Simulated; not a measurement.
# The cost of calculations on Ba2S2

Ba2S2 has 4 atoms, and is taken here as neutral and with spin multiplicity 5, which need not be its ground state. A run at the RPA@PBE/def2-TZVP level (154 basis functions) needed 8.0 s, on 4 threads of an Arm Neoverse V1, building on an earlier run. Every run below took under five minutes.

Neighbour distances: Ba–Ba 4.59 Å, Ba–S 3.09 Å. Single points, run with an electronic-structure code. Settings: def2-TZVP (154 functions); unrestricted; no search from other starts; core potential; started from an earlier run. Each run used 4 threads of an Arm Neoverse V1.

| Method | Energy (hartree) | Correlation energy (hartree) | Wall time | Notes |
| --- | --- | --- | --- | --- |
| PBE-D4 | −847.10302 | – | 9.5 s |  |
| B97M-V | −847.22316 | – | 53 s |  |
| r²SCAN-D4 | −847.37698 | – | 24 s |  |
| BHLYP-D4 | −847.27102 | – | 17 s |  |
| PBE0-D4 | −847.12990 | – | 13 s |  |
| ωB97M-V | −847.21323 | – | 77 s |  |
| PBE-QIDH | −846.80258 | – | 16 s | 10 frozen orbitals |
| RPA@PBE | −846.41208 | −1.04076 | 8.0 s | 10 frozen orbitals |

No ratio to PBE-D4 is drawn for the higher levels, because of a start from an earlier run.

The RPA@PBE run was launched with `dft run in.yaml --threads 4 --pin off --events-out ev --progress --plain --max-ram 3916MiB`.

Times are wall-clock times, each measured once on a host shared with other jobs, which makes it rough. The times of the program are those of a development build of December 2026. The results hold for the settings shown, and need not be converged.
